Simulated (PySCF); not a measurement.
# The cost of calculations on C10H11FO2

C10H11FO2 (SMILES CCOC(=O)C(F)c1ccccc1) has 24 atoms, and is taken here as neutral and with spin multiplicity 1. An NMR calculation at the PBE0/pcSseg-2 level (622 basis functions) finished in 60 s in PySCF, on 2 threads of an Arm Neoverse V1. Every run below took under five minutes.

Neighbour distances: C–F 1.36 Å, C–O 1.20 to 1.43 Å, C–C 1.39 to 1.52 Å, C–H 1.09 to 1.10 Å. NMR calculations, computed with PySCF 2.14.0 (with in-house routines). Settings: pcSseg-2 (622 functions); density fitting. Hardware for each run: 2 threads of an Arm Neoverse V1.
- KT3: 35 s; mean C shielding 71.7 ppm, mean H shielding 26.42 ppm, HOMO–LUMO gap 4.63 eV
- PBE0: 60 s; mean C shielding 66.2 ppm, mean H shielding 26.20 ppm, HOMO–LUMO gap 6.54 eV

No ratio is drawn from the two times, since the runs differ in settings.

Times are wall-clock times, each measured once on a shared host, where other jobs can slow it. The results hold for the settings shown, and need not be converged.
